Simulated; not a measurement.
# Timings for BGeNH: PBE, CCSDT(Q) and more

BGeNH has 4 atoms, and is taken here with a charge of +1 and with spin multiplicity 3, which need not be its ground state. A run at the CCSDT(Q)/cc-pVDZ level (60 basis functions) finished in 2.1 min, on 1 thread of an Arm Neoverse V2. Every run below took under five minutes.

Neighbour distances: Ge–N 1.70 Å, B–Ge 1.93 Å, B–H 1.19 Å. Single points, run with an electronic-structure code. Settings: cc-pVDZ (60 functions). Hardware for each run: 1 thread of an Arm Neoverse V2.

| Method | Energy (hartree) | Correlation energy (hartree) | Wall time | Notes |
| --- | --- | --- | --- | --- |
| PBE | −2156.22033 | – | 11 s | unrestricted |
| r²SCAN | −2156.57932 | – | 21 s | unrestricted |
| HF | −2154.58368 | – | 9.5 s | unrestricted |
| B3LYP | −2156.68025 | – | 4.6 s | unrestricted |
| PBE0 | −2156.26788 | – | 4.9 s | unrestricted |
| ωB97M-V | −2156.47943 | – | 22 s | unrestricted |
| PBE-QIDH | −2155.83404 | – | 24 s | 16 frozen orbitals; unrestricted |
| MP2 | −2154.78320 | −0.23243 | 10 s | 16 frozen orbitals; restricted open-shell |
| RPA@PBE | −2154.99947 | −0.49553 | 15 s | 16 frozen orbitals; unrestricted |
| CCSD(T) | −2154.86818 | −0.32614 | 39 s | 16 frozen orbitals; restricted open-shell |
| CCSDT(Q) | −2154.87483 | −0.33278 | 2.1 min | 16 frozen orbitals; restricted open-shell |

No ratio to PBE is drawn for the higher levels, because of different settings or searches for a lower state. Some correlated runs don't start from the lowest Hartree–Fock determinant. ⟨S²⟩ of the unrestricted determinant reaches 2.71, against 2.00 for a pure spin state. CCSDT(Q) lies 6.65 millihartree below CCSD(T). The T1 diagnostic reaches 0.060, so coupled cluster is less dependable here than usual.

The CCSDT(Q) run was launched with `dft run in.yaml --threads 1 --pin off --events-out ev --progress --plain --max-ram 2393MiB`.

Times are wall-clock times, each measured once on a host shared with other jobs, which makes it rough. The times of the program are those of a development build of December 2026. Unless noted, its times include a search for a lower state from other starts. The results hold for the settings shown, and need not be converged.
